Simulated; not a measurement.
# Timings for C8H15BF4N2: PBE and PBE0

C8H15BF4N2 has 30 atoms, and is taken here with a charge of +1 and with spin multiplicity 2. A run at the PBE0-D4/def2-SVP level (285 basis functions) finished in 63 s, on 4 threads of an Arm Neoverse V1. Every run below took under five minutes.

Neighbour distances: B–F 1.37 to 1.45 Å, C–N 1.34 to 1.47 Å, C–C 1.38 to 1.53 Å, C–H 1.09 to 1.11 Å. No bond of normal length joins C8H15N2 and BF4, which come within 1.93 Å. Single points, computed with an electronic-structure code. Settings: def2-SVP (285 functions); unrestricted; no search from other starts. Hardware for each run: 4 threads of an Arm Neoverse V1.
- PBE-D4 (started from an earlier run): 32 s; energy −845.93036 hartree
- PBE0-D4: 63 s; energy −845.96140 hartree

No ratio is drawn from the two times, since the runs differ in settings.

The PBE0-D4 run was launched with `dft run in.yaml --threads 4 --pin off --events-out ev --progress --plain --max-ram 6963MiB`.

Each time is the wall time of a single run on a shared host, where other jobs can slow it. The program was a development build of December 2026, and later builds may differ in speed. The results hold for the settings shown, and need not be converged.
